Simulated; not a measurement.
SiNH4S: results and run times by method

SiNH4S has 7 atoms, and is taken here with a charge of +1 and with spin multiplicity 1. A run at the CCSD(T)/def2-TZVPP level (171 basis functions) finished in 18 s, on 2 threads of an Arm Neoverse V2. Every run below took under a minute.

Neighbour distances include: Si–S 2.26 Å, N–S 1.63 Å, S–H 1.36 Å, Si–H 1.52 Å. Single points, run with an electronic-structure code. Settings: def2-TZVPP (171 functions). Hardware for each run: 2 threads of an Arm Neoverse V2.

Method     Energy (hartree)  Correlation energy (hartree)  HOMO–LUMO gap (eV)  Wall time  Notes
PBE-D4     −744.17186        –                             –                   1.4 s
r²SCAN-D4  −744.46163        –                             –                   2.7 s
B3LYP-D4   −744.60062        –                             –                   2.0 s
PBE0-D4    −744.22979        –                             4.47                1.9 s
ωB97M-V    −744.48543        –                             –                   6.5 s
CCSD(T)    −743.52095        −0.54899                      –                   18 s       11 frozen orbitals

At the same numerical settings on the same kind of machine, r²SCAN-D4 took about 1.9 times as long as PBE-D4, ωB97M-V about 4.7 times and CCSD(T) about 13 times.

The CCSD(T) run was launched with:
    dft run in.yaml --threads 2 --pin off --events-out ev --progress --plain --max-ram 4352MiB

Each time is the wall time of a single run on a host shared with other jobs, which makes it rough. The times of the program are those of a development build of December 2026. Unless noted, its times include a search for a lower state from other starts. The results hold for the settings shown, and need not be converged.
